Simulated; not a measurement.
# Al16N15Se at 4 levels of theory: results, times and hardware

The system is a supercell of composition Al16N15Se. A run at the HSE06 level (32 atoms, 1×1×1 shifted k mesh) finished in 55 s, on one NVIDIA H100 GPU and 2 threads of an AMD EPYC 7R13 (Zen 3), building on an earlier run. Every run below took under a minute.

Cell: 32 atoms, edges of 6.260, 6.260 and 10.035 Å, angles of 90°, 90° and 120°, 10.64 Å³ per atom. Single points with forces, run with an electronic-structure code. Settings: a 1×1×1 shifted k mesh; spin-polarised; total moment held. Each one ran with one NVIDIA H100 GPU and 2 threads of an AMD EPYC 7R13 (Zen 3).

| Method | Basis | Gap (eV) | Largest force (eV/Å) | Net moment (μB) | Wall time | Notes |
| --- | --- | --- | --- | --- | --- | --- |
| LDA | PAW (an earlier set), 420 eV | 0.84 | 0.076 | 1.00 | 2.4 s |  |
| PBE | PAW (an earlier set), 550 eV | 1.36 | 0.024 | 1.00 | 5.6 s |  |
| r²SCAN | PAW (an earlier set), 500 eV | 2.11 | 0.095 | 1.00 | 5.5 s |  |
| HSE06 | PAW (an earlier set), 420 eV | 2.55 | 0.106 | 1.00 | 55 s | started from an earlier run; also populations, field gradients and analysis of states |

No ratio to PBE is drawn for r²SCAN or HSE06, since the runs differ in settings. The gap is 1.71 eV wider with HSE06 than with LDA.

Each time is the wall time of a single run on a host shared with other jobs, which makes it rough. Other jobs may have used the GPU too. The times of the program are those of a development build of December 2026. With spin, its times can include a search for a lower state. Gaps lie between the cell's highest filled and lowest empty level on the k mesh. The 1×1×1 mesh is coarse, and a denser one would cost more. The results hold for the settings shown, and need not be converged.
